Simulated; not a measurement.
# Timings for GaGeSiHCl: HF and r²SCAN

GaGeSiHCl has 5 atoms, and is taken here with a charge of +1 and with spin multiplicity 3, which need not be its ground state. A run at the r²SCAN-D4/def2-SVP level (105 basis functions) took 5.4 s, on 1 thread of an Intel Xeon 6975P-C (Granite Rapids). Every run below took under a minute.

Neighbour distances: Ga–Cl 2.31 Å, Ge–Si 2.28 Å, Si–Cl 2.41 Å, Si–H 1.48 Å. Single points, computed with an electronic-structure code. Settings: unrestricted. Hardware for each run: 1 thread of an Intel Xeon 6975P-C (Granite Rapids).

| Method | Basis | Energy (hartree) | Wall time | Notes |
| --- | --- | --- | --- | --- |
| r²SCAN-D4 | def2-SVP (105 functions) | −4751.07094 | 5.4 s | no search from other starts |
| HF | STO-3G (55 functions) | −4693.27030 | 54 s |  |

No cost ratio is given, since the runs differ in settings. ⟨S²⟩ of the unrestricted determinant reaches 3.02, against 2.00 for a pure spin state.

The r²SCAN-D4/def2-SVP run was launched with `dft run input.yaml --threads 1 --pin off --max-ram 2610MiB --events-out events.jsonl --progress --plain --runs-dir runs`.

Times are wall-clock times, each measured once on a host shared with other jobs, which makes it rough. The program was a development build of December 2026, and later builds may differ in speed. Unless noted, its times include a search for a lower state from other starts. The results hold for the settings shown, and need not be converged.
